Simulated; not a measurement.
# C3H3AlOSe at 11 levels of theory: results, times and hardware

C3H3AlOSe (SMILES O=[CH][AlH][C]#C[SeH]) has 9 atoms, and is taken here as neutral and with spin multiplicity 1. A run at the CCSD(T)/def2-TZVPP level (256 basis functions) needed 4.3 min, on 4 threads of an Arm Neoverse V2.

Neighbour distances include: C–Se 1.81 Å, Al–C 1.89 to 2.03 Å, C–O 1.21 Å, C–C 1.22 Å. Single points, run with an electronic-structure code. Each run used 4 threads of an Arm Neoverse V2.

| Method | Basis | Energy (hartree) | Correlation energy (hartree) | HOMO–LUMO gap (eV) | Dipole (D) | Wall time | Notes |
| --- | --- | --- | --- | --- | --- | --- | --- |
| BLYP-D4 | def2-TZVPP (256 functions) | −2835.33623 | – | 1.81 | – | 2.3 s |  |
| revPBE-D4 | def2-TZVPP (256 functions) | −2835.03911 | – | 1.80 | – | 2.2 s |  |
| B97M-V | def2-TZVPP (256 functions) | −2834.80846 | – | 2.29 | – | 11 s |  |
| r²SCAN-D4 | def2-TZVPP (256 functions) | −2835.17469 | – | 2.17 | 1.21 | 6.0 s | also forces |
| HSE06-D4 | def2-TZVPP (256 functions) | −2834.68720 | – | 3.28 | – | 4.0 s |  |
| PBE0-D4 | def2-TZVPP (256 functions) | −2834.69995 | – | 4.06 | – | 3.6 s |  |
| r²SCAN0-D4 | def2-TZVPP (256 functions) | −2835.13010 | – | 4.33 | – | 6.5 s |  |
| PBE-QIDH | def2-TZVPP (256 functions) | −2834.25408 | – | – | – | 7.5 s | 18 frozen orbitals |
| MP2 | def2-QZVPP (477 functions) | −2833.41127 | −1.37487 | – | – | 33 s | 18 frozen orbitals |
| RPA@PBE | def2-TZVPP (256 functions) | −2833.50580 | −1.60885 | – | – | 8.5 s | 18 frozen orbitals |
| CCSD(T) | def2-TZVPP (256 functions) | −2833.06702 | −1.09304 | – | – | 4.3 min | 18 frozen orbitals |

On like hardware and at like settings, PBE-QIDH/def2-TZVPP took about 3.3 times as long as BLYP-D4/def2-TZVPP, RPA@PBE/def2-TZVPP about 3.7 times and CCSD(T)/def2-TZVPP about 110 times. No ratio to BLYP-D4/def2-TZVPP is drawn for r²SCAN-D4/def2-TZVPP or MP2/def2-QZVPP, since the runs differ in settings.

The CCSD(T)/def2-TZVPP run was launched with `dft run in.yaml --threads 4 --pin off --events-out ev --progress --plain --max-ram 10444MiB`.

Times are wall-clock times, each measured once on a shared host, where other jobs can slow it. The times of the program are those of a development build of December 2026. Unless noted, its times include a search for a lower state from other starts. Results belong to these settings; their convergence is not shown here.
